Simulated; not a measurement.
# How long does PBE0 take for AlAs2?

AlAs2 has 3 atoms, and is taken here with a charge of −1 and with spin multiplicity 1. A run at the PBE0-D4/def2-TZVPD level (151 basis functions) finished in 25 s, on 4 threads of an Arm Neoverse V1, building on an earlier run. Every run below took under a minute.

Neighbour distances: Al–As 2.30 Å. Single points, run with an electronic-structure code. Settings: def2-TZVPD (151 functions); no search from other starts; started from an earlier run. Each one ran with 4 threads of an Arm Neoverse V1.

| Method | Energy (hartree) | HOMO–LUMO gap (eV) | Wall time | Notes |
| --- | --- | --- | --- | --- |
| PBE-D4 | −4713.42423 | – | 8.0 s | also forces |
| r²SCAN-D4 | −4714.17134 | – | 7.5 s |  |
| HF | −4710.30835 | 4.68 | 3.4 s |  |
| CAM-B3LYP-D4 | −4714.44394 | 2.88 | 6.5 s |  |
| PBE0-D4 | −4713.55596 | 0.96 | 25 s |  |

No ratio to PBE-D4 is drawn for r²SCAN-D4, CAM-B3LYP-D4 or PBE0-D4, since the runs differ in settings.

The PBE0-D4 run was launched with `dft run in.yaml --threads 4 --pin off --events-out ev --progress --plain --max-ram 3916MiB`.

Times are wall-clock times, each measured once on a host shared with other jobs, which makes it rough. The times of the program are those of a development build of December 2026. The results hold for the settings shown, and need not be converged.
